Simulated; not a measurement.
V2MoOs: results and run times by method

The system is a crystal of composition V2MoOs. A relaxation of cell and atoms at the r²SCAN level (4 atoms, 14×14×14 k mesh) needed 2.0 min, on 1 thread of an Arm Neoverse V1. Every run below took under five minutes.

Starting cell: 4 atoms, space group Fm-3m, edges of 4.285 Å, angles of 60°, 13.91 Å³ per atom. Relaxations of cell and atoms, run with an electronic-structure code. Settings: a 14×14×14 k mesh; no spin polarisation.

Method  Basis        Relaxed volume (Å³/atom)  Gap (eV)  Wall time  Hardware
PBE     PAW, 420 eV  14.05                     none      36 s       1 thread, Arm Neoverse V2
r²SCAN  PAW, 500 eV  13.85                     none      2.0 min    1 thread, Arm Neoverse V1

No cost ratio is given, since the runs differ in hardware and settings.

The r²SCAN run was launched with:
    dft run input.yaml --threads 1 --pin off --max-ram 2560MiB --backend cpu --events-out ev --progress --plain --runs-dir out

Each time is the wall time of a single run on a host shared with other jobs, which makes it rough. The times of the program are those of a development build of December 2026. The results hold for the settings shown, and need not be converged.
